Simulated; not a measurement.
# Hf30TiO64 at 3 levels of theory: results, times and hardware

The system is a supercell of composition Hf30TiO64 with a charge of −4 per cell. A run at the HSE06 level (95 atoms, 1×1×1 k mesh) needed 25 s, on one NVIDIA H100 GPU and 4 threads of an AMD EPYC 7R13 (Zen 3).

Cell: 95 atoms, edges of 10.323, 10.425 and 10.705 Å, angles of 90°, 99.7° and 90°, 11.96 Å³ per atom. Single points with forces, run with an electronic-structure code. Settings: no spin polarisation. Each one ran with one NVIDIA H100 GPU and 4 threads of an AMD EPYC 7R13 (Zen 3).

| Method | Basis | k mesh | Gap (eV) | Largest force (eV/Å) | Wall time |
| --- | --- | --- | --- | --- | --- |
| PBE | PAW (an earlier set), 420 eV | 1×1×1 shifted | 3.49 | 0.033 | 3.1 s |
| r²SCAN | PAW (an earlier set), 500 eV | 1×1×1 | 3.82 | 0.338 | 3.9 s |
| HSE06 | PAW (an earlier set), 420 eV | 1×1×1 | 5.09 | 0.786 | 25 s |

No ratio to PBE is drawn for r²SCAN or HSE06, since the runs differ in settings.

Times are wall-clock times, each measured once on a host shared with other jobs, which makes it rough. Other jobs may have used the GPU too. The program was a development build of December 2026, and later builds may differ in speed. Gaps lie between the cell's highest filled and lowest empty level on the k mesh. The results hold for the settings shown, and need not be converged.
